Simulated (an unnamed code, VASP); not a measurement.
What PBE and HSE06 cost for In2BAs3

The system is a crystal of composition In2BAs3. A run at the HSE06 level (6 atoms, 6×6×2 k mesh) finished in 1.7 min in the unnamed code, on 4 threads of an Arm Neoverse V2.

Cell: 6 atoms, space group P3m1, edges of 4.031, 4.031 and 10.054 Å, angles of 90°, 90° and 120°, 23.57 Å³ per atom. Single points with forces, stress and bands on a path, run with the unnamed code. Settings: no spin polarisation. Hardware for each run: 4 threads of an Arm Neoverse V2.

Method  Basis        k mesh   Gap (eV)  Pressure (GPa)  Largest force (eV/Å)  Wall time
PBE     PAW, 420 eV  12×12×4  none      1.9             0.185                 15 s
r²SCAN  PAW, 500 eV  12×12×4  none      0.0             0.104                 22 s
HSE06   PAW, 420 eV  6×6×2    none      −0.3            0.065                 1.7 min

No ratio to PBE is drawn for r²SCAN or HSE06, since the runs differ in settings.

Starting cell: 6 atoms, space group P3m1, edges of 4.066, 4.066 and 10.164 Å, angles of 90°, 90° and 120°, 24.25 Å³ per atom. Relaxation of cell and atoms, computed with VASP 6.6.1. Settings: plane waves to 600 eV with PAW (As, B, In_d); a 6×6×2 k mesh; no spin polarisation; r²SCAN. Result: relaxed volume 23.59 Å³/atom, no gap.

The HSE06 run was launched with:
    dft run input.yaml --threads 4 --pin off --max-ram 6451MiB --backend cpu --events-out ev --progress --plain --runs-dir out

Each time is the wall time of a single run on a shared host, where other jobs can slow it. The times of the unnamed code are those of a development build of December 2026. The results hold for the settings shown, and need not be converged.
